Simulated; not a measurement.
# InH3O at 3 levels of theory: results, times and hardware

InH3O has 5 atoms, and is taken here as neutral and with spin multiplicity 3, which need not be its ground state. A run at the PBE0-D4/def2-TZVP level (99 basis functions) needed 3.0 s, on 4 threads of an Arm Neoverse V2. Every run below took under ten seconds.

Neighbour distances: In–O 2.02 Å, In–H 1.72 to 1.73 Å, O–H 0.97 Å. Single points, computed with an electronic-structure code. Settings: def2-TZVP (99 functions); unrestricted; no search from other starts; core potential. Each one ran with 4 threads of an Arm Neoverse V2.
- PBE-D4 (started from an earlier run): 1.1 s; energy −266.93213 hartree
- r²SCAN-D4 (started from an earlier run): 3.9 s; energy −267.04252 hartree
- PBE0-D4: 3.0 s; energy −266.91738 hartree

No ratio to PBE-D4 is drawn for r²SCAN-D4 or PBE0-D4, because of different settings or a start from an earlier run.

The PBE0-D4 run was launched with `dft run in.yaml --threads 4 --pin off --events-out ev --progress --plain --max-ram 3916MiB`.

Each time is the wall time of a single run on a host shared with other jobs, which makes it rough. The times of the program are those of a development build of December 2026. Results belong to these settings; their convergence is not shown here.
